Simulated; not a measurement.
C6H16Cl2GeN2: results and run times by method

C6H16Cl2GeN2 (SMILES CC(C)[NH][Ge]([Cl])([Cl])[NH]C(C)C) has 27 atoms, and is taken here as neutral and with spin multiplicity 1. A run at the CCSD(T)/def2-TZVPP level (604 basis functions) needed 97 s, on one NVIDIA H100 GPU and 11 threads of an AMD EPYC 7R13 (Zen 3). Every run below took under five minutes.

Neighbour distances include: Ge–Cl 2.16 Å, Ge–N 1.80 Å, C–N 1.46 Å, C–C 1.52 Å. Single points, computed with an electronic-structure code. Settings: def2-TZVPP (604 functions). Each one ran with one NVIDIA H100 GPU and 11 threads of an AMD EPYC 7R13 (Zen 3).

Method      Energy (hartree)  Correlation energy (hartree)  HOMO–LUMO gap (eV)  Dipole (D)  Wall time  Notes
LDA         −3336.21165       –                             4.47                –           11 s
BLYP-D4     −3345.39496       –                             4.52                –           7.5 s
B97M-V      −3344.85043       –                             5.34                –           6.5 s
r²SCAN-D4   −3345.21306       –                             5.15                2.79        8.5 s      also forces
HSE06-D4    −3344.48646       –                             6.19                –           11 s
PBE0-D4     −3344.52342       –                             6.97                –           5.0 s
r²SCANh-D4  −3345.19030       –                             6.03                –           9.0 s
B2PLYP      −3344.53796       –                             –                   –           7.5 s      27 frozen orbitals
MP2         −3342.19352       −2.10616                      –                   –           13 s       27 frozen orbitals
RPA@PBE     −3343.37751       −3.42364                      –                   –           8.5 s      27 frozen orbitals
CCSD(T)     −3342.38292       −2.29556                      –                   –           97 s       27 frozen orbitals

No ratio to LDA is drawn for the higher levels, because of different settings or a GPU on a shared host. MP2 gives 92 % of the correlation energy of CCSD(T).

The CCSD(T) run was launched with:
    dft run in.yaml --threads 11 --pin off --events-out ev --progress --plain --max-ram 174080MiB --backend cuda --devices 0, --max-vram 75GiB

Times are wall-clock times, each measured once on a shared host, where other jobs can slow it. The times of the program are those of a development build of December 2026. Unless noted, its times include a search for a lower state from other starts. Results belong to these settings; their convergence is not shown here.
